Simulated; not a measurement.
# What HF and r²SCAN cost for GaGeH3F2

GaGeH3F2 has 7 atoms, and is taken here as neutral and with spin multiplicity 1. A run at the r²SCAN-D4/def2-SVP level (107 basis functions) needed 3.3 s, on 1 thread of an Intel Xeon at 2.7 GHz. Every run below took under ten seconds.

Neighbour distances: Ge–F 2.09 to 2.11 Å, Ga–F 2.19 to 2.23 Å, Ge–H 1.66 Å. No bond of normal length joins GaGeHF2, H and H, which come within 0.81 Å. Single points, computed with an electronic-structure code. Each one ran with 1 thread of an Intel Xeon at 2.7 GHz.
- r²SCAN-D4 (def2-SVP, 107 functions; no search from other starts): 3.3 s; energy −4202.62224 hartree, HOMO–LUMO gap 3.78 eV
- HF (STO-3G, 49 functions): 8.7 s; energy −4150.30621 hartree

No cost ratio is given, since the runs differ in settings.

The r²SCAN-D4/def2-SVP run was launched with `dft run input.yaml --threads 1 --pin off --max-ram 2610MiB --events-out events.jsonl --progress --plain --runs-dir runs`.

Each time is the wall time of a single run on a shared host, where other jobs can slow it. The program was a development build of December 2026, and later builds may differ in speed. Unless noted, its times include a search for a lower state from other starts. Results belong to these settings; their convergence is not shown here.
